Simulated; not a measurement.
# Mg5O4 at 8 levels of theory: results, times and hardware

Mg5O4 has 9 atoms, and is taken here with a charge of +1 and with spin multiplicity 2. A run at the RPA@PBE/def2-TZVP level (284 basis functions) finished in 37 s, on 4 threads of an Arm Neoverse V1, building on an earlier run. Every run below took under a minute.

Neighbour distances: Mg–Mg 2.71 to 3.15 Å, Mg–O 1.90 to 2.18 Å. Single points, run with an electronic-structure code. Settings: unrestricted; no search from other starts. Hardware for each run: 4 threads of an Arm Neoverse V1.

| Method | Basis | Energy (hartree) | Correlation energy (hartree) | Wall time | Notes |
| --- | --- | --- | --- | --- | --- |
| LDA | def2-TZVP (284 functions) | −1294.76484 | – | 6.0 s | started from an earlier run |
| BLYP-D4 | def2-TZVP (284 functions) | −1301.60352 | – | 15 s | started from an earlier run |
| r²SCAN-D4 | def2-TZVP (284 functions) | −1301.32265 | – | 30 s | started from an earlier run |
| HF | STO-3G (65 functions) | −1281.16528 | – | 0.70 s |  |
| PBE0-D4 | def2-TZVP (284 functions) | −1300.72588 | – | 35 s | started from an earlier run |
| B2PLYP | def2-TZVP (284 functions) | −1301.07251 | – | 35 s | 9 frozen orbitals; started from an earlier run |
| MP2 | def2-TZVP (284 functions) | −1299.71300 | −1.94858 | 28 s | 9 frozen orbitals; started from an earlier run |
| RPA@PBE | def2-TZVP (284 functions) | −1300.55085 | −2.90522 | 37 s | 9 frozen orbitals; started from an earlier run |

No ratio to LDA/def2-TZVP is drawn for the higher levels, because of a start from an earlier run.

The RPA@PBE/def2-TZVP run was launched with `dft run in.yaml --threads 4 --pin off --events-out ev --progress --plain --max-ram 4787MiB`.

Each time is the wall time of a single run on a host shared with other jobs, which makes it rough. The program was a development build of December 2026, and later builds may differ in speed. The results hold for the settings shown, and need not be converged.
